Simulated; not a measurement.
# The cost of calculations on BSiH4S

BSiH4S has 7 atoms, and is taken here as neutral and with spin multiplicity 2. A run at the CCSD(T)/def2-TZVPP level (171 basis functions) took 82 s, on 2 threads of an Arm Neoverse V1. Every run below took under five minutes.

Neighbour distances: B–S 1.79 Å, B–Si 1.81 Å, S–H 1.36 to 1.37 Å, Si–H 1.48 to 1.49 Å. Single points, computed with an electronic-structure code. Settings: def2-TZVPP (171 functions); unrestricted. Each run used 2 threads of an Arm Neoverse V1.
- PBE-D4: 4.6 s; energy −714.46238 hartree
- r²SCAN-D4: 10 s; energy −714.75238 hartree
- B3LYP-D4: 6.5 s; energy −714.87305 hartree
- PBE0-D4: 7.0 s; energy −714.52441 hartree
- ωB97M-V: 22 s; energy −714.74058 hartree
- CCSD(T) (11 frozen orbitals): 82 s; energy −713.81717 hartree, correlation energy −0.46395 hartree

No ratio to PBE-D4 is drawn for the higher levels, because of different settings or searches for a lower state. ⟨S²⟩ of the unrestricted determinant reaches 1.18, against 0.75 for a pure spin state. The T1 diagnostic reaches 0.052, so coupled cluster is less dependable here than usual.

The CCSD(T) run was launched with `dft run in.yaml --threads 2 --pin off --events-out ev --progress --plain --max-ram 4352MiB`.

Each time is the wall time of a single run on a shared host, where other jobs can slow it. The program was a development build of December 2026, and later builds may differ in speed. Unless noted, its times include a search for a lower state from other starts. Results belong to these settings; their convergence is not shown here.
